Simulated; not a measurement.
# C3H8Si: results and run times by method

C3H8Si has 12 atoms, and is taken here as neutral and with spin multiplicity 3, which need not be its ground state. A run at the PBE0-D4/def2-TZVP level (178 basis functions) needed 9.5 s, on 4 threads of an Intel Xeon at 2.5 GHz. Every run below took under ten seconds.

Neighbour distances: Si–C 1.87 to 1.88 Å, C–C 1.34 Å, Si–H 1.50 Å, C–H 1.10 Å. Single points, computed with an electronic-structure code. Settings: def2-TZVP (178 functions); unrestricted; no search from other starts. Each run used 4 threads of an Intel Xeon at 2.5 GHz.

| Method | Energy (hartree) | Wall time | Notes |
| --- | --- | --- | --- |
| PBE-D4 | −408.18636 | 5.5 s | started from an earlier run |
| r²SCAN-D4 | −408.41161 | 9.5 s | started from an earlier run |
| PBE0-D4 | −408.24197 | 9.5 s |  |

No ratio to PBE-D4 is drawn for r²SCAN-D4 or PBE0-D4, because of different settings or a start from an earlier run.

The PBE0-D4 run was launched with `dft run in.yaml --threads 4 --pin off --events-out ev --progress --plain --max-ram 3916MiB`.

Times are wall-clock times, each measured once on a shared host, where other jobs can slow it. The program was a development build of December 2026, and later builds may differ in speed. The results hold for the settings shown, and need not be converged.
